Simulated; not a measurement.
# What HF and r²SCAN cost for CH2AgBrGe

CH2AgBrGe has 6 atoms, and is taken here as neutral and with spin multiplicity 3, which need not be its ground state. A run at the r²SCAN-D4/def2-SVP level (119 basis functions) finished in 7.2 s, on 2 threads of an Arm Neoverse V1. Every run below took under a minute.

Neighbour distances include: Ag–Br 2.68 Å, Ge–Br 2.48 Å, Ag–C 2.24 Å, Ge–C 1.93 Å. Single points, computed with an electronic-structure code. Settings: unrestricted. Each run used 2 threads of an Arm Neoverse V1.
- r²SCAN-D4 (def2-SVP, 119 functions; no search from other starts; core potential): 7.2 s; energy −4836.75620 hartree
- HF (STO-3G, 70 functions): 19 s; energy −9781.54980 hartree

No cost ratio is given, since the runs differ in settings.

The r²SCAN-D4/def2-SVP run was launched with `dft run input.yaml --threads 2 --pin off --max-ram 4350MiB --events-out events.jsonl --progress --plain --runs-dir runs`.

Each time is the wall time of a single run on a shared host, where other jobs can slow it. The program was a development build of December 2026, and later builds may differ in speed. Unless noted, its times include a search for a lower state from other starts. The results hold for the settings shown, and need not be converged.
